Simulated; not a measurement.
# CH6BBrFN: results and run times by method

CH6BBrFN has 11 atoms, and is taken here as neutral and with spin multiplicity 1. A geometry optimisation at the B3LYP/def2-SVP level (118 basis functions) finished in 37 s, on 4 threads of an Arm Neoverse V2. Every run below took under a minute.

Neighbour distances at the start include: B–F 1.34 Å, B–N 1.40 Å, B–C 1.57 Å, Br–H 1.50 Å. No bond of normal length joins CH5BFN and HBr, which come within 2.12 Å. Geometry optimisation, run with an electronic-structure code. Settings: def2-SVP (118 functions). B3LYP took 37 s on 4 threads of an Arm Neoverse V2. Result: energy −2795.00153 hartree, dipole 3.52 D.

Neighbour distances at the start include: B–F 1.34 Å, B–N 1.39 Å, B–C 1.58 Å, Br–H 1.49 Å. No bond of normal length joins CH5BFN and HBr, which come within 2.12 Å. Geometry optimisation, computed with an electronic-structure code. Settings: def2-SVP (118 functions). HF took 53 s on 2 threads of an Arm Neoverse V2. Result: energy −2792.00069 hartree, dipole 3.77 D.

The B3LYP run was launched with `dft run input.yaml --threads 4 --pin off --max-ram 5120MiB --backend cpu --events-out ev --progress --plain --runs-dir out`.

Each time is the wall time of a single run on a host shared with other jobs, which makes it rough. The times of the program are those of a development build of December 2026. Unless noted, its times include a search for a lower state from other starts. The results hold for the settings shown, and need not be converged.
